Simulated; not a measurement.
# Timings for NH3S2O: HF and r²SCAN

NH3S2O (SMILES ONSS) has 7 atoms, and is taken here as neutral and with spin multiplicity 1. A run at the r²SCAN-D4/def2-SVP level (79 basis functions) needed 1.3 s, on 2 threads of an Intel Xeon 6975P-C (Granite Rapids). Every run below took under ten seconds.

Neighbour distances include: S–S 2.06 Å, N–S 1.69 Å, N–O 1.42 Å, S–H 1.34 Å. Single points, run with an electronic-structure code. Each one ran with 2 threads of an Intel Xeon 6975P-C (Granite Rapids).
- r²SCAN-D4 (def2-SVP, 79 functions; no search from other starts): 1.3 s; energy −927.62038 hartree
- HF (STO-3G, 31 functions): 0.16 s; energy −915.60923 hartree

No ratio is drawn from the two times, since the runs differ in settings.

The r²SCAN-D4/def2-SVP run was launched with `dft run input.yaml --threads 2 --pin off --max-ram 4350MiB --events-out events.jsonl --progress --plain --runs-dir runs`.

Times are wall-clock times, each measured once on a shared host, where other jobs can slow it. The program was a development build of December 2026, and later builds may differ in speed. Unless noted, its times include a search for a lower state from other starts. Results belong to these settings; their convergence is not shown here.
